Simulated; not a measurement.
What HF and r²SCAN cost for Si2H5O

Si2H5O (SMILES O=[Si-2].[H+].[SiH4]) has 8 atoms, and is taken here with a charge of −1 and with spin multiplicity 1. A run at the r²SCAN-D4/def2-SVPD level (111 basis functions) needed 1.4 s, on 2 threads of an Arm Neoverse V2. Every run below took under ten seconds.

Neighbour distances: Si–O 1.52 Å, Si–H 1.46 to 1.51 Å. No bond of normal length joins SiO, SiH4 and H, which come within 2.28 Å. Single points, run with an electronic-structure code. Each run used 2 threads of an Arm Neoverse V2.

Method     Basis                      Energy (hartree)  Wall time  Notes
r²SCAN-D4  def2-SVPD (111 functions)  −656.85729        1.4 s      no search from other starts
HF         STO-3G (28 functions)      −647.58508        0.08 s

No ratio is drawn from the two times, since the runs differ in settings.

The r²SCAN-D4/def2-SVPD run was launched with:
    dft run input.yaml --threads 2 --pin off --max-ram 4350MiB --events-out events.jsonl --progress --plain --runs-dir runs

Times are wall-clock times, each measured once on a host shared with other jobs, which makes it rough. The program was a development build of December 2026, and later builds may differ in speed. Unless noted, its times include a search for a lower state from other starts. Results belong to these settings; their convergence is not shown here.
